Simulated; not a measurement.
# CAuCl3: results and run times by method

CAuCl3 (SMILES [Cl][Au-][C+](Cl)Cl) has 5 atoms, and is taken here as neutral and with spin multiplicity 1. A run at the CCSD(T)/def2-SVP level (100 basis functions) needed 41 s, on 1 thread of an Intel Xeon at 2.5 GHz (Skylake/Cascade Lake).

Neighbour distances: Au–Cl 2.27 Å, Au–C 1.92 Å, C–Cl 1.71 Å. Single points, computed with an electronic-structure code. Settings: core potential. Each one ran with 1 thread of an Intel Xeon at 2.5 GHz (Skylake/Cascade Lake).
- PBE0 (def2-TZVPD, 218 functions; also forces): 34 s; energy −1554.00281 hartree, HOMO–LUMO gap 3.51 eV, dipole 5.75 D
- MP2 (def2-TZVPP, 213 functions; 16 frozen orbitals): 19 s; energy −1552.55428 hartree, correlation energy −1.37114 hartree
- CCSD(T) (def2-SVP, 100 functions; 16 frozen orbitals): 41 s; energy −1551.59702 hartree, correlation energy −0.95049 hartree

No ratio to PBE0/def2-TZVPD is drawn for MP2/def2-TZVPP or CCSD(T)/def2-SVP, since the runs differ in settings.

The CCSD(T)/def2-SVP run was launched with `dft run input.yaml --threads 1 --pin off --max-ram 2610MiB --events-out events.jsonl --progress --plain --runs-dir runs`.

Each time is the wall time of a single run on a shared host, where other jobs can slow it. The times of the program are those of a development build of December 2026. Unless noted, its times include a search for a lower state from other starts. The results hold for the settings shown, and need not be converged.
